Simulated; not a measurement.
CH4S2Se at 2 levels of theory: results, times and hardware

CH4S2Se (SMILES CS[SH]=[Se]) has 8 atoms, and is taken here as neutral and with spin multiplicity 1. A run at the r²SCAN-D4/def2-SVP level (102 basis functions) took 1.6 s, on 2 threads of an Intel Xeon at 2.7 GHz.

Neighbour distances include: Se–S 2.10 Å, S–S 2.19 Å, C–S 1.81 Å, S–H 1.36 Å. Single points, run with an electronic-structure code. Each run used 2 threads of an Intel Xeon at 2.7 GHz.

Method     Basis                     Energy (hartree)  Wall time  Notes
r²SCAN-D4  def2-SVP (102 functions)  −3237.76493       1.6 s      no search from other starts
HF         STO-3G (45 functions)     −3199.57384       0.44 s

No cost ratio is given, since the runs differ in settings.

The r²SCAN-D4/def2-SVP run was launched with:
    dft run input.yaml --threads 2 --pin off --max-ram 4350MiB --events-out events.jsonl --progress --plain --runs-dir runs

Each time is the wall time of a single run on a shared host, where other jobs can slow it. The program was a development build of December 2026, and later builds may differ in speed. Unless noted, its times include a search for a lower state from other starts. The results hold for the settings shown, and need not be converged.
